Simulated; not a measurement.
# What PBE and HSE06 cost for Ge40NH25

The system is a slab of composition Ge40NH25. A run at the HSE06-D3(BJ) level (66 atoms, 1×1×1 k mesh) finished in 10 s, on one NVIDIA H100 GPU and 4 threads of an AMD EPYC 7R13 (Zen 3). Every run below took under a minute.

Cell: 66 atoms, edges of 11.316, 11.316 and 24.327 Å, angles of 90°. Single points, run with an electronic-structure code. Settings: a 1×1×1 k mesh; no spin polarisation. Each one ran with one NVIDIA H100 GPU and 4 threads of an AMD EPYC 7R13 (Zen 3).

| Method | Basis | Gap (eV) | Largest force (eV/Å) | Wall time | Notes |
| --- | --- | --- | --- | --- | --- |
| PBE | PAW, 420 eV | 1.28 | 0.229 | 2.3 s | also forces |
| PBEsol | PAW, 420 eV | 1.21 | 0.331 | 2.2 s | also forces |
| r²SCAN | PAW, 500 eV | 1.57 | 0.355 | 4.2 s | also forces |
| HSE06-D3(BJ) | PAW, 420 eV | 2.02 | – | 10 s |  |

No ratio to PBE is drawn for r²SCAN or HSE06-D3(BJ), since the runs differ in settings. The gap is 0.74 eV wider with HSE06-D3(BJ) than with PBE.

Each time is the wall time of a single run on a shared host, where other jobs can slow it. Other jobs may have used the GPU too. The program was a development build of December 2026, and later builds may differ in speed. Gaps lie between the cell's highest filled and lowest empty level on the k mesh. Results belong to these settings; their convergence is not shown here.
